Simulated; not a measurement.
# Timings for C4H5FOSi: r²SCAN, CCSD(T) and more

C4H5FOSi (SMILES Fc1cc([SiH3])co1) has 12 atoms, and is taken here as neutral and with spin multiplicity 1. A run at the CCSD(T)/def2-SVP level (127 basis functions) took 33 s, on 2 threads of an Arm Neoverse V2. Every run below took under a minute.

Neighbour distances include: Si–C 1.86 Å, C–F 1.31 Å, C–O 1.34 to 1.37 Å, C–C 1.36 to 1.45 Å. Single points, run with an electronic-structure code. Hardware for each run: 2 threads of an Arm Neoverse V2.

| Method | Basis | Energy (hartree) | Correlation energy (hartree) | Wall time | Notes |
| --- | --- | --- | --- | --- | --- |
| MP2 | def2-TZVPP (298 functions) | −618.94493 | −1.22691 | 14 s | 11 frozen orbitals |
| CCSD(T) | def2-SVP (127 functions) | −618.28799 | −1.05861 | 33 s | 11 frozen orbitals |

No cost ratio is given, since the runs differ in settings.

Another geometry was used too. Neighbour distances include: Si–C 1.88 Å, C–F 1.33 Å, C–O 1.34 to 1.35 Å, C–C 1.35 to 1.43 Å. Single point, computed with an electronic-structure code. Settings: def2-SVP (127 functions); no search from other starts. r²SCAN-D4 took 2.8 s on 2 threads of an Arm Neoverse V2. Result: energy −619.41857 hartree, HOMO–LUMO gap 4.91 eV.

The CCSD(T)/def2-SVP run was launched with `dft run input.yaml --threads 2 --pin off --max-ram 5220MiB --events-out events.jsonl --progress --plain --runs-dir runs`.

Each time is the wall time of a single run on a shared host, where other jobs can slow it. The times of the program are those of a development build of December 2026. Unless noted, its times include a search for a lower state from other starts. The results hold for the settings shown, and need not be converged.
